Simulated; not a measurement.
Ga47CN48: results and run times by method

The system is a supercell of composition Ga47CN48 with a charge of +1 per cell. A run at the HSE06 level (96 atoms, 1×1×1 shifted k mesh) took 53 s, on one NVIDIA GB300 GPU and 8 threads of an Arm Neoverse V2.

Cell: 96 atoms, edges of 9.548, 11.025 and 10.371 Å, angles of 90°, 11.37 Å³ per atom. Single points with forces, populations and analysis of states, computed with an electronic-structure code. Settings: a 1×1×1 shifted k mesh; no spin polarisation; symmetry off.

Method  Basis        Gap (eV)  Largest force (eV/Å)  Wall time  Hardware
PBE     PAW, 420 eV  2.91      0.050                 5.7 s      1 × NVIDIA H100 + 4 threads, AMD EPYC 7R13 (Zen 3)
r²SCAN  PAW, 500 eV  3.32      0.256                 9.7 s      1 × NVIDIA H100 + 4 threads, AMD EPYC 7R13 (Zen 3)
HSE06   PAW, 420 eV  4.18      0.079                 53 s       1 × NVIDIA GB300 + 8 threads, Arm Neoverse V2

No ratio to PBE is drawn for r²SCAN or HSE06, since the runs differ in hardware or settings. From PBE to HSE06 the gap goes from 2.91 to 4.18 eV.

The HSE06 run was launched with:
    dft run in.yaml --threads 8 --pin off --max-ram 118750MiB --runs-dir r --events-out ev --progress --plain --backend cuda --devices 0,

Times are wall-clock times, each measured once on a shared host, where other jobs can slow it. Other jobs may have used the GPU too. The program was a development build of December 2026, and later builds may differ in speed. Gaps lie between the cell's highest filled and lowest empty level on the k mesh. Results belong to these settings; their convergence is not shown here.
